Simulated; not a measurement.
# The cost of calculations on SiC

The system is a periodic cell of composition SiC. A run at the HSE06 level (24 atoms, 2×2×1 shifted k mesh) finished in 19 s, on 8 threads of an Arm Neoverse V2. Every run below took under a minute.

Cell: 24 atoms, space group P6_3mc, edges of 5.359, 5.359 and 10.129 Å, angles of 90°, 90° and 120°, 10.50 Å³ per atom. Single points with forces, computed with an electronic-structure code. Settings: a 2×2×1 shifted k mesh; no spin polarisation.
- PBE (plane waves to 420 eV with PAW (an earlier set)): 1.5 s on one NVIDIA H100 GPU and 4 threads of an AMD EPYC 7R13 (Zen 3); gap 2.96 eV, largest force 0.022 eV/Å
- r²SCAN (plane waves to 500 eV with PAW (an earlier set)): 1.6 s on one NVIDIA H100 GPU and 4 threads of an AMD EPYC 7R13 (Zen 3); gap 3.37 eV, largest force 0.024 eV/Å
- HSE06 (plane waves to 420 eV with PAW (an earlier set)): 19 s on 8 threads of an Arm Neoverse V2; gap 3.94 eV, largest force 0.028 eV/Å
- HSE06 (plane waves to 420 eV with PAW (an earlier set)): 4.7 s on one NVIDIA H100 GPU and 4 threads of an AMD EPYC 7R13 (Zen 3); gap 3.94 eV, largest force 0.028 eV/Å

No ratio to PBE is drawn for r²SCAN, HSE06 (CPU) or HSE06 (GPU), since the runs differ in hardware or settings. From PBE to HSE06 (CPU) the gap goes from 2.96 to 3.94 eV.

The HSE06 (CPU) run was launched with `dft run input.yaml --threads 8 --pin off --max-ram 19783MiB --backend cpu --events-out ev --progress --plain --runs-dir out`.

Times are wall-clock times, each measured once on a shared host, where other jobs can slow it. Other jobs may have used the GPU too. The program was a development build of December 2026, and later builds may differ in speed. Gaps are read on the k mesh, which can miss the band edges. Results belong to these settings; their convergence is not shown here.
